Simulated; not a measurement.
# Zn32AsSe31: results and run times by method

The system is a supercell of composition Zn32AsSe31 with a charge of +1 per cell. A run at the HSE06 level (64 atoms, 1×1×1 shifted k mesh) finished in 2.4 min, on one NVIDIA GB300 GPU and 8 threads of an Arm Neoverse V2. Every run below took under five minutes.

Cell: 64 atoms, edges of 11.267 Å, angles of 90°, 22.35 Å³ per atom. Single point with forces, populations and analysis of states, computed with an electronic-structure code. Settings: plane waves to 420 eV with PAW; a 1×1×1 shifted k mesh; spin-polarised; symmetry off. HSE06 took 2.4 min on one NVIDIA GB300 GPU and 8 threads of an Arm Neoverse V2. Result: largest force 0.434 eV/Å.

At one k point in this cell, the results of HSE06 may be off.

Starting cell: 64 atoms, edges of 11.267 Å, angles of 90°, 22.35 Å³ per atom. Its atoms' positions may differ from those above. Relaxation of the atoms, run with an electronic-structure code. Further output: populations. Settings: plane waves to 420 eV with PAW; a 1×1×1 shifted k mesh; spin-polarised; symmetry off. PBEsol took 7.9 s on one NVIDIA GB200 GPU and 8 threads of an Arm Neoverse V2. Result: gap 0.13 eV, net moment 1.99 μB.

The HSE06 run was launched with `dft run in.yaml --threads 8 --pin off --max-ram 118750MiB --runs-dir r --events-out ev --progress --plain --backend cuda --devices 0,`.

Each time is the wall time of a single run on a shared host, where other jobs can slow it. Other jobs may have used the GPU too. The times of the program are those of a development build of December 2026. With spin, its times can include a search for a lower state. Gaps lie between the cell's highest filled and lowest empty level on the k mesh. The results hold for the settings shown, and need not be converged.
